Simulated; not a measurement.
# The cost of calculations on Sn24O49

The system is a supercell of composition Sn24O49. A run at the HSE06 level (73 atoms, 1×1×1 shifted k mesh) took 45 s, on one NVIDIA H100 GPU and 2 threads of an AMD EPYC 7R13 (Zen 3).

Cell: 73 atoms, edges of 9.538, 9.538 and 9.636 Å, angles of 90°, 12.01 Å³ per atom. Single points with forces, populations and analysis of states, run with an electronic-structure code. Settings: a 1×1×1 shifted k mesh; no spin polarisation; symmetry off.

| Method | Basis | Gap (eV) | Largest force (eV/Å) | Wall time | Hardware |
| --- | --- | --- | --- | --- | --- |
| LDA | PAW, 420 eV | 2.03 | 0.310 | 13 s | 1 × NVIDIA H100 + 4 threads, AMD EPYC 7R13 (Zen 3) |
| PBE | PAW, 420 eV | 2.16 | 0.292 | 10 s | 1 × NVIDIA H100 + 4 threads, AMD EPYC 7R13 (Zen 3) |
| r²SCAN | PAW, 500 eV | 2.77 | 0.074 | 21 s | 1 × NVIDIA H100 + 4 threads, AMD EPYC 7R13 (Zen 3) |
| HSE06 | PAW, 420 eV | 3.89 | 0.823 | 45 s | 1 × NVIDIA H100 + 2 threads, AMD EPYC 7R13 (Zen 3) |
| PBE0 | PAW, 420 eV | 4.64 | 0.825 | 67 s | 1 × NVIDIA H100 + 4 threads, AMD EPYC 7R13 (Zen 3) |

No ratio to PBE is drawn for r²SCAN, HSE06 or PBE0, because of different hardware or settings or a GPU on a shared host. From PBE to HSE06 the gap goes from 2.16 to 3.89 eV.

The HSE06 run was launched with `dft run in.yaml --threads 2 --pin off --max-ram 20900MiB --runs-dir r --events-out ev --progress --plain --backend cuda --devices 0, --max-vram 18GiB`.

Times are wall-clock times, each measured once on a host shared with other jobs, which makes it rough. Other jobs may have used the GPU too. The times of the program are those of a development build of December 2026. Gaps lie between the cell's highest filled and lowest empty level on the k mesh. The results hold for the settings shown, and need not be converged.
